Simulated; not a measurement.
# The cost of calculations on C2H2N

C2H2N (SMILES C#C[NH-]) has 5 atoms, and is taken here with a charge of −1 and with spin multiplicity 1. A run at the CCSD(T)/def2-TZVPPD level (145 basis functions) needed 33 s, on 1 thread of an Intel Xeon at 2.5 GHz (Skylake/Cascade Lake). Every run below took under a minute.

Neighbour distances: C–N 1.29 Å, C–C 1.28 Å, N–H 1.02 Å, C–H 1.09 Å. Single points, computed with an electronic-structure code. Each one ran with 1 thread of an Intel Xeon at 2.5 GHz (Skylake/Cascade Lake).

| Method | Basis | Energy (hartree) | Correlation energy (hartree) | HOMO–LUMO gap (eV) | Wall time | Notes |
| --- | --- | --- | --- | --- | --- | --- |
| PBE0 | def2-TZVPD (129 functions) | −131.99081 | – | 4.51 | 4.5 s | also forces |
| CCSD(T) | def2-TZVPPD (145 functions) | −131.87428 | −0.57083 | – | 33 s | 3 frozen orbitals |

No cost ratio is given, since the runs differ in settings. The highest filled level lies above zero in at least one run, where the extra charge is then held only by the finite basis.

Another geometry was used too. Neighbour distances: C–N 1.29 Å, C–C 1.24 Å, N–H 1.03 Å, C–H 1.07 Å. Single point, run with an electronic-structure code. Settings: def2-SVPD (76 functions); no search from other starts. r²SCAN-D4 took 1.6 s on 1 thread of an Intel Xeon at 2.5 GHz (Skylake/Cascade Lake). Result: energy −131.92261 hartree.

The CCSD(T)/def2-TZVPPD run was launched with `dft run input.yaml --threads 1 --pin off --max-ram 2610MiB --events-out events.jsonl --progress --plain --runs-dir runs`.

Each time is the wall time of a single run on a shared host, where other jobs can slow it. The times of the program are those of a development build of December 2026. Unless noted, its times include a search for a lower state from other starts. Results belong to these settings; their convergence is not shown here.
